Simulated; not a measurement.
# How long does HSE06 take for SrZrO3?

The system is a crystal of composition SrZrO3. A run at the HSE06 level (10 atoms, 4×4×4 k mesh) finished in 1.8 min, on 4 threads of an Arm Neoverse V2. Every run below took under five minutes.

Cell: 10 atoms, space group Imma, edges of 5.810 Å, angles of 119.8°, 90.5° and 119.6°, 13.92 Å³ per atom. Single points with forces, stress and bands on a path, run with an electronic-structure code. Settings: no spin polarisation. Each one ran with 4 threads of an Arm Neoverse V2.
- PBE (plane waves to 420 eV with PAW; 6×6×6 mesh): 8.0 s; gap 3.62 eV, pressure 2.8 GPa, largest force 0.062 eV/Å
- r²SCAN (plane waves to 500 eV with PAW; 6×6×6 mesh; also fields on a grid): 13 s; gap 4.15 eV, pressure 0.0 GPa, largest force 0.001 eV/Å
- HSE06 (plane waves to 420 eV with PAW; 4×4×4 mesh; also fields on a grid): 1.8 min; gap 5.13 eV, pressure −1.3 GPa, largest force 0.041 eV/Å
- PBE0 (plane waves to 420 eV with PAW; 4×4×4 mesh; also fields on a grid): 1.8 min; gap 5.90 eV, pressure −1.3 GPa, largest force 0.039 eV/Å

No ratio to PBE is drawn for r²SCAN, HSE06 or PBE0, since the runs differ in settings.

Starting cell: 10 atoms, space group Imma, edges of 5.844 Å, angles of 119.8°, 90.5° and 119.7°, 14.17 Å³ per atom. Relaxations of cell and atoms, computed with an electronic-structure code. Further output: fields on a grid. Settings: a 6×6×6 k mesh; no spin polarisation. Each run used 4 threads of an Arm Neoverse V2.
- PBEsol (plane waves to 420 eV with PAW): 36 s; relaxed volume 13.70 Å³/atom, gap 3.59 eV
- r²SCAN (plane waves to 500 eV with PAW): 53 s; relaxed volume 13.92 Å³/atom, gap 4.15 eV

No cost ratio is given, since the runs differ in settings.

The HSE06 run was launched with `dft run input.yaml --threads 4 --pin off --max-ram 6451MiB --backend cpu --events-out ev --progress --plain --runs-dir out`.

Times are wall-clock times, each measured once on a shared host, where other jobs can slow it. The times of the program are those of a development build of December 2026. Gaps are read on the k mesh, which can miss the band edges. The results hold for the settings shown, and need not be converged.
